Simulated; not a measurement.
# The cost of calculations on Li3TaCd2N

The system is a crystal of composition Li3TaCd2N. A run at the r²SCAN level (7 atoms, 12×12×2 k mesh) finished in 16 s, on 1 thread of an Intel Xeon 6975P-C (Granite Rapids). Every run below took under five minutes.

Starting cell: 7 atoms, space group P3m1, edges of 3.030, 3.030 and 14.993 Å, angles of 90°, 90° and 120°, 17.03 Å³ per atom. Relaxation of cell and atoms, run with an electronic-structure code. Settings: plane waves to 420 eV with PAW; a 12×12×2 k mesh; no spin polarisation. PBE took 60 s on 1 thread of an Intel Xeon 6975P-C (Granite Rapids). Result: relaxed volume 17.04 Å³/atom, no gap.

Another cell: 7 atoms, space group P3m1, edges of 3.045, 3.045 and 14.859 Å, angles of 90°, 90° and 120°, 17.04 Å³ per atom. Single point with forces and stress, computed with an electronic-structure code. Settings: plane waves to 500 eV with PAW; a 12×12×2 k mesh; no spin polarisation. r²SCAN took 16 s on 1 thread of an Intel Xeon 6975P-C (Granite Rapids). Result: no gap, pressure −1.4 GPa, largest force 0.235 eV/Å.

The r²SCAN run was launched with `dft run input.yaml --threads 1 --pin off --max-ram 2560MiB --backend cpu --events-out ev --progress --plain --runs-dir out`.

Each time is the wall time of a single run on a shared host, where other jobs can slow it. The program was a development build of December 2026, and later builds may differ in speed. Results belong to these settings; their convergence is not shown here.
